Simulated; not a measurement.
# What PBE and r²SCAN cost for Zr3TiB4

The system is a crystal of composition Zr3TiB4. A run at the r²SCAN level (8 atoms, 6×6×10 k mesh) finished in 24 s, on 1 thread of an Intel Xeon 6975P-C (Granite Rapids). Every run below took under five minutes.

Cell: 8 atoms, space group Cmmm, edges of 5.892, 5.892 and 3.420 Å, angles of 90°, 90° and 109.6°, 13.98 Å³ per atom. Single points with forces and stress, computed with an electronic-structure code. Settings: a 6×6×10 k mesh; no spin polarisation. Each one ran with 1 thread of an Intel Xeon 6975P-C (Granite Rapids).

| Method | Basis | Gap (eV) | Pressure (GPa) | Largest force (eV/Å) | Wall time | Notes |
| --- | --- | --- | --- | --- | --- | --- |
| PBE | PAW, 420 eV | none | 0.0 | 0.006 | 78 s | also bands on a path, DOS, Bader charges, populations and fields on a grid |
| r²SCAN | PAW, 500 eV | none | 0.5 | 0.022 | 24 s |  |

No cost ratio is given, since the runs differ in settings.

The r²SCAN run was launched with `dft run input.yaml --threads 1 --pin off --max-ram 2560MiB --backend cpu --events-out ev --progress --plain --runs-dir out`.

Times are wall-clock times, each measured once on a shared host, where other jobs can slow it. The program was a development build of December 2026, and later builds may differ in speed. The results hold for the settings shown, and need not be converged.
